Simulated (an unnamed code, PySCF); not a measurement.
# Timings for C5H8N2: CCSD(T) and more

C5H8N2 (SMILES Cc1cncn1C) has 15 atoms, and is taken here as neutral and with spin multiplicity 1. A run at the CCSD(T)/def2-SVP level (138 basis functions) took 19 s in the unnamed code, on 2 threads of an AMD EPYC 9R45 (Zen 5).

Neighbour distances: C–N 1.30 to 1.43 Å, C–C 1.37 to 1.48 Å, C–H 1.07 to 1.09 Å. NMR calculations with field gradients, computed with PySCF 2.14.0 (with in-house routines). Settings: pcSseg-1 (159 functions); density fitting.
- LDA (continuum solvent, tetrahydrofuran): mean C shielding 92.4 ppm, mean H shielding 27.20 ppm, HOMO–LUMO gap 5.22 eV
- PBE0 (also fields on a grid): mean C shielding 97.4 ppm, mean H shielding 27.74 ppm, HOMO–LUMO gap 7.20 eV

Another geometry was used too. Neighbour distances: C–N 1.31 to 1.45 Å, C–C 1.38 to 1.49 Å, C–H 1.09 to 1.10 Å. Single points, computed with the unnamed code. Hardware for each run: 2 threads of an AMD EPYC 9R45 (Zen 5).
- MP2 (def2-TZVPP, 329 functions; 7 frozen orbitals): 7.5 s; energy −304.22730 hartree, correlation energy −1.23052 hartree
- CCSD(T) (def2-SVP, 138 functions; 7 frozen orbitals): 19 s; energy −303.75995 hartree, correlation energy −1.09682 hartree

No ratio is drawn from the two times, since the runs differ in settings.

Neighbour distances: C–N 1.30 to 1.43 Å, C–C 1.37 to 1.48 Å, C–H 1.07 to 1.09 Å. Single point, run with the unnamed code. Settings: def2-SVP (138 functions); no search from other starts. r²SCAN-D4 took 1.5 s on 2 threads of an AMD EPYC 9R45 (Zen 5). Result: energy −304.44789 hartree, HOMO–LUMO gap 5.57 eV.

The CCSD(T)/def2-SVP run was launched with `dft run input.yaml --threads 2 --pin off --max-ram 5220MiB --events-out events.jsonl --progress --plain --runs-dir runs`.

Each time is the wall time of a single run on a host shared with other jobs, which makes it rough. The unnamed code was a development build of December 2026, and later builds may differ in speed. Unless noted, its times include a search for a lower state from other starts. The results hold for the settings shown, and need not be converged.
